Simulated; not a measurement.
# Ti3Al2: results and run times by method

The system is a crystal of composition Ti3Al2. A run at the r²SCAN level (10 atoms, 6×6×8 k mesh) needed 2.2 min, on 1 thread of an Intel Xeon at 2.5 GHz (Skylake/Cascade Lake). Every run below took under ten minutes.

Cell: 10 atoms, space group P4/m, edges of 6.480, 6.480 and 3.914 Å, angles of 90°, 16.43 Å³ per atom. Single points with forces and stress, computed with an electronic-structure code. Settings: a 6×6×8 k mesh; no spin polarisation. Each run used 1 thread of an Intel Xeon at 2.5 GHz (Skylake/Cascade Lake).
- PBE (plane waves to 420 eV with PAW; also bands on a path, DOS, Bader charges, populations and fields on a grid): 7.0 min; no gap, pressure 0.0 GPa, largest force 0.003 eV/Å
- r²SCAN (plane waves to 500 eV with PAW): 2.2 min; no gap, pressure −1.2 GPa, largest force 0.026 eV/Å

No cost ratio is given, since the runs differ in settings.

The r²SCAN run was launched with `dft run input.yaml --threads 1 --pin off --max-ram 2560MiB --backend cpu --events-out ev --progress --plain --runs-dir out`.

Times are wall-clock times, each measured once on a host shared with other jobs, which makes it rough. The program was a development build of December 2026, and later builds may differ in speed. The results hold for the settings shown, and need not be converged.
